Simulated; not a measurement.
# Timings for LiMg63O64: r²SCAN and HSE06

The system is a supercell of composition LiMg63O64 with a charge of −1 per cell. A run at the HSE06 level (128 atoms, 1×1×1 shifted k mesh) finished in 40 s, on one NVIDIA GB300 GPU and 32 threads of an Arm Neoverse V2. Every run below took under a minute.

Cell: 128 atoms, edges of 11.920 Å, angles of 60°, 9.36 Å³ per atom. Single points with forces, populations and analysis of states, computed with an electronic-structure code. Settings: a 1×1×1 shifted k mesh; no spin polarisation; symmetry off. Each run used one NVIDIA GB300 GPU and 32 threads of an Arm Neoverse V2.

| Method | Basis | Gap (eV) | Largest force (eV/Å) | Wall time |
| --- | --- | --- | --- | --- |
| r²SCAN | PAW, 500 eV | 5.87 | 0.043 | 7.4 s |
| HSE06 | PAW, 420 eV | 6.75 | 0.056 | 40 s |

No cost ratio is given, since the runs differ in settings.

The HSE06 run was launched with `dft run in.yaml --threads 32 --pin off --max-ram 171000MiB --runs-dir r --events-out ev --progress --plain --backend cuda --devices 0,`.

Each time is the wall time of a single run on a shared host, where other jobs can slow it. Other jobs may have used the GPU too. The program was a development build of December 2026, and later builds may differ in speed. Gaps lie between the cell's highest filled and lowest empty level on the k mesh. Results belong to these settings; their convergence is not shown here.
